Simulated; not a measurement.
# The cost of calculations on C2H7PS

C2H7PS (SMILES CCSP) has 11 atoms, and is taken here as neutral and with spin multiplicity 1. A run at the CCSD(T)/def2-TZVPP level (244 basis functions) finished in 1.7 min, on 4 threads of an Arm Neoverse V1. Every run below took under five minutes.

Neighbour distances include: P–S 2.10 Å, C–S 1.82 Å, C–C 1.51 Å, P–H 1.42 Å. Single points, computed with an electronic-structure code. Hardware for each run: 4 threads of an Arm Neoverse V1.

| Method | Basis | Energy (hartree) | Correlation energy (hartree) | HOMO–LUMO gap (eV) | Dipole (D) | Wall time | Notes |
| --- | --- | --- | --- | --- | --- | --- | --- |
| LDA | def2-TZVPP (244 functions) | −816.62054 | – | 4.39 | – | 1.1 s |  |
| revPBE-D4 | def2-TZVPP (244 functions) | −819.89446 | – | 4.57 | – | 2.0 s |  |
| B97M-V | def2-TZVPP (244 functions) | −819.84227 | – | 5.12 | – | 9.0 s |  |
| r²SCAN-D4 | def2-TZVPP (244 functions) | −819.92499 | – | 5.04 | 0.94 | 4.6 s | also forces |
| HSE06-D4 | def2-TZVPP (244 functions) | −819.64793 | – | 5.87 | – | 3.1 s |  |
| PBE0-D4 | def2-TZVPP (244 functions) | −819.66808 | – | 6.65 | – | 2.8 s |  |
| r²SCANh-D4 | def2-TZVPP (244 functions) | −819.91899 | – | 5.81 | – | 5.5 s |  |
| PBE-QIDH | def2-TZVPP (244 functions) | −819.47808 | – | – | – | 5.5 s | 12 frozen orbitals |
| MP2 | def2-QZVPP (464 functions) | −818.90246 | −0.73874 | – | – | 21 s | 12 frozen orbitals |
| RPA@PBE | def2-TZVPP (244 functions) | −819.28356 | −1.19425 | – | – | 4.6 s | 12 frozen orbitals |
| CCSD(T) | def2-TZVPP (244 functions) | −818.91683 | −0.77828 | – | – | 1.7 min | 12 frozen orbitals |

On like hardware and at like settings, PBE-QIDH/def2-TZVPP took about 4.8 times as long as LDA/def2-TZVPP, RPA@PBE/def2-TZVPP about 4.0 times and CCSD(T)/def2-TZVPP about 87 times. No ratio to LDA/def2-TZVPP is drawn for r²SCAN-D4/def2-TZVPP or MP2/def2-QZVPP, since the runs differ in settings.

The CCSD(T)/def2-TZVPP run was launched with `dft run in.yaml --threads 4 --pin off --events-out ev --progress --plain --max-ram 10444MiB`.

Times are wall-clock times, each measured once on a shared host, where other jobs can slow it. The times of the program are those of a development build of December 2026. Unless noted, its times include a search for a lower state from other starts. The results hold for the settings shown, and need not be converged.
